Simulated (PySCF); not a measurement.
# How long does PBE0 take for C3H8N3?

C3H8N3 (SMILES C1=[NH+]CNCN1) has 14 atoms, and is taken here with a charge of +1 and with spin multiplicity 1. An NMR calculation at the PBE0/pcSseg-1 level (142 basis functions) finished in 12 s in PySCF, on 1 thread of an Arm Neoverse V1.

Neighbour distances: C–N 1.31 to 1.47 Å, N–H 1.01 to 1.02 Å, C–H 1.09 to 1.11 Å. NMR calculations, run with PySCF 2.14.0 (with in-house routines). Settings: density fitting. Each run used 1 thread of an Arm Neoverse V1.

| Method | Basis | Mean C shielding (ppm) | Mean H shielding (ppm) | HOMO–LUMO gap (eV) | Wall time | Notes |
| --- | --- | --- | --- | --- | --- | --- |
| PBE0 | pcSseg-1 (142 functions) | 93.1 | 26.06 | 6.67 | 12 s | continuum solvent, dimethylsulfoxide |
| ωB97X-D | pcSseg-2 (328 functions) | 90.3 | 26.20 | 10.04 | 64 s |  |

No cost ratio is given, since the runs differ in settings.

Times are wall-clock times, each measured once on a host shared with other jobs, which makes it rough. The results hold for the settings shown, and need not be converged.
